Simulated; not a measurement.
# What PBE and r²SCAN cost for CoNiGe

The system is a crystal of composition CoNiGe. A run at the r²SCAN level (6 atoms, 12×12×8 k mesh) took 73 s, on 1 thread of an Arm Neoverse V1.

Cell: 6 atoms, space group P6_3/mmc, edges of 4.010, 4.010 and 5.033 Å, angles of 90°, 90° and 120°, 11.68 Å³ per atom. Single points with forces and stress, computed with an electronic-structure code. Settings: a 12×12×8 k mesh; no spin polarisation.

| Method | Basis | Gap (eV) | Pressure (GPa) | Wall time | Hardware | Notes |
| --- | --- | --- | --- | --- | --- | --- |
| LDA | PAW, 420 eV | none | −13.4 | 84 s | 2 threads, AMD EPYC (Zen 3) | also Bader charges and fields on a grid |
| PBE | PAW, 420 eV | none | 1.2 | 24 s | 1 thread, Arm Neoverse V1 |  |
| r²SCAN | PAW, 500 eV | none | −5.9 | 73 s | 1 thread, Arm Neoverse V1 |  |

No ratio to PBE is drawn for r²SCAN, since the runs differ in settings.

The r²SCAN run was launched with `dft run input.yaml --threads 1 --pin off --max-ram 2560MiB --backend cpu --events-out ev --progress --plain --runs-dir out`.

Each time is the wall time of a single run on a shared host, where other jobs can slow it. The times of the program are those of a development build of December 2026. The results hold for the settings shown, and need not be converged.
